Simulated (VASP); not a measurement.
The cost of calculations on Li2Y2Sn

The system is a crystal of composition Li2Y2Sn. A run at the r²SCAN level (5 atoms, 6×6×6 k mesh) took 16 min in VASP, with 1 MPI rank on an AMD EPYC (Zen 5).

Cell: 5 atoms, space group P3m1, edges of 4.859, 4.859 and 6.186 Å, angles of 90°, 90° and 120°, 25.30 Å³ per atom. Single points with forces and stress, computed with VASP 6.6.1. Settings: a 6×6×6 k mesh; no spin polarisation.

Method  Basis                            Gap (eV)  Pressure (GPa)  Largest force (eV/Å)  Wall time  Hardware
PBE     PAW (Li_sv, Sn_d, Y_sv), 750 eV  none      −0.1            0.006                 3.5 min    1 MPI rank, Intel Xeon
r²SCAN  PAW (Li_sv, Sn_d, Y_sv), 830 eV  none      0.0             0.048                 16 min     1 MPI rank, AMD EPYC (Zen 5)

No cost ratio is given, since the runs differ in hardware and settings. The time of r²SCAN includes a first step with PBE, which took 3.4 min.

Each step of the r²SCAN run was launched with:
    mpirun -np 1 vasp_std > vasp.out

Each time is the wall time of a single run on a shared host, where other jobs can slow it. The results hold for the settings shown, and need not be converged.
